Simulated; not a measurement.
# BSi2H7 at 6 levels of theory: results, times and hardware

BSi2H7 has 10 atoms, and is taken here as neutral and with spin multiplicity 1. A run at the CCSD(T)/def2-TZVPP level (213 basis functions) finished in 20 s, on 2 threads of an Intel Xeon 6975P-C (Granite Rapids). Every run below took under a minute.

Neighbour distances: Si–Si 2.34 Å, B–Si 1.89 Å, Si–H 1.48 to 1.66 Å, B–H 1.19 to 1.41 Å. Single points, computed with an electronic-structure code. Settings: def2-TZVPP (213 functions). Hardware for each run: 2 threads of an Intel Xeon 6975P-C (Granite Rapids).
- PBE-D4: 1.2 s; energy −607.66201 hartree
- r²SCAN-D4: 2.0 s; energy −607.93823 hartree
- B3LYP-D4: 1.6 s; energy −608.07912 hartree
- PBE0-D4: 1.6 s; energy −607.73083 hartree, HOMO–LUMO gap 5.71 eV
- ωB97M-V: 4.4 s; energy −607.92833 hartree
- CCSD(T) (11 frozen orbitals): 20 s; energy −607.03833 hartree, correlation energy −0.45163 hartree

At the same numerical settings on the same kind of machine, r²SCAN-D4 took about 1.6 times as long as PBE-D4, ωB97M-V about 3.5 times and CCSD(T) about 16 times.

The CCSD(T) run was launched with `dft run in.yaml --threads 2 --pin off --events-out ev --progress --plain --max-ram 4352MiB`.

Times are wall-clock times, each measured once on a shared host, where other jobs can slow it. The program was a development build of December 2026, and later builds may differ in speed. Unless noted, its times include a search for a lower state from other starts. The results hold for the settings shown, and need not be converged.
